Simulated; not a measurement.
# Timings for FeSi64: r²SCAN and HSE06

The system is a supercell of composition FeSi64 with a charge of +2 per cell. A run at the HSE06 level (65 atoms, 1×1×1 shifted k mesh) finished in 67 s, on one NVIDIA H100 GPU and 2 threads of an AMD EPYC 7R13 (Zen 3).

Cell: 65 atoms, edges of 10.866 Å, angles of 90°, 19.74 Å³ per atom. Single point with forces, populations and analysis of states, run with an electronic-structure code. Settings: plane waves to 420 eV with PAW; a 1×1×1 shifted k mesh; no spin polarisation; symmetry off. HSE06 took 67 s on one NVIDIA H100 GPU and 2 threads of an AMD EPYC 7R13 (Zen 3). Result: gap 0.95 eV, largest force 0.320 eV/Å.

Cell: 65 atoms, edges of 10.866 Å, angles of 90°, 19.74 Å³ per atom. Its atoms' positions may differ from those above. Single point with forces, populations and analysis of states, computed with an electronic-structure code. Settings: plane waves to 500 eV with PAW; a 1×1×1 shifted k mesh; spin-polarised; symmetry off. r²SCAN took 23 s on one NVIDIA H100 GPU and 2 threads of an AMD EPYC 7R13 (Zen 3). Result: gap 0.44 eV, largest force 0.176 eV/Å, net moment 4.00 μB.

A busy host probably lengthened the run of r²SCAN.

The HSE06 run was launched with `dft run in.yaml --threads 2 --pin off --max-ram 30400MiB --runs-dir r --events-out ev --progress --plain --backend cuda --devices 0, --max-vram 18GiB`.

Times are wall-clock times, each measured once on a shared host, where other jobs can slow it. Other jobs may have used the GPU too. The program was a development build of December 2026, and later builds may differ in speed. With spin, its times can include a search for a lower state. Gaps lie between the cell's highest filled and lowest empty level on the k mesh. Results belong to these settings; their convergence is not shown here.
